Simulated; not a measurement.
# Si2H6Se at 3 levels of theory: results, times and hardware

Si2H6Se has 9 atoms, and is taken here as neutral and with spin multiplicity 3, which need not be its ground state. A run at the PBE0-D4/def2-TZVP level (158 basis functions) finished in 6.0 s, on 4 threads of an Arm Neoverse V1.

Neighbour distances: Si–Se 2.29 Å, Si–H 1.49 Å. Single points, computed with an electronic-structure code. Settings: def2-TZVP (158 functions); unrestricted; no search from other starts. Each one ran with 4 threads of an Arm Neoverse V1.

| Method | Energy (hartree) | Wall time | Notes |
| --- | --- | --- | --- |
| PBE-D4 | −2983.35557 | 3.0 s | started from an earlier run |
| r²SCAN-D4 | −2983.94897 | 9.5 s | started from an earlier run |
| PBE0-D4 | −2983.48713 | 6.0 s |  |

No ratio to PBE-D4 is drawn for r²SCAN-D4 or PBE0-D4, because of different settings or a start from an earlier run.

The PBE0-D4 run was launched with `dft run in.yaml --threads 4 --pin off --events-out ev --progress --plain --max-ram 3916MiB`.

Times are wall-clock times, each measured once on a host shared with other jobs, which makes it rough. The program was a development build of December 2026, and later builds may differ in speed. Results belong to these settings; their convergence is not shown here.
